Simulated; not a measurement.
# The cost of calculations on C4H6BClGe

C4H6BClGe (SMILES ClC1=C[B]([GeH3])C=C1) has 13 atoms, and is taken here as neutral and with spin multiplicity 1. A run at the r²SCAN-D4/def2-SVP level (150 basis functions) finished in 6.6 s, on 2 threads of an Intel Xeon at 2.5 GHz (Skylake/Cascade Lake). Every run below took under ten seconds.

Neighbour distances include: B–Ge 2.00 Å, C–Cl 1.71 Å, C–C 1.33 to 1.49 Å, B–C 1.55 to 1.58 Å. Single points, run with an electronic-structure code. Hardware for each run: 2 threads of an Intel Xeon at 2.5 GHz (Skylake/Cascade Lake).

| Method | Basis | Energy (hartree) | HOMO–LUMO gap (eV) | Wall time | Notes |
| --- | --- | --- | --- | --- | --- |
| r²SCAN-D4 | def2-SVP (150 functions) | −2717.33653 | 1.86 | 6.6 s | no search from other starts |
| HF | STO-3G (58 functions) | −2683.76861 | – | 1.4 s |  |

No cost ratio is given, since the runs differ in settings.

The r²SCAN-D4/def2-SVP run was launched with `dft run input.yaml --threads 2 --pin off --max-ram 5220MiB --events-out events.jsonl --progress --plain --runs-dir runs`.

Times are wall-clock times, each measured once on a shared host, where other jobs can slow it. The times of the program are those of a development build of December 2026. Unless noted, its times include a search for a lower state from other starts. The results hold for the settings shown, and need not be converged.
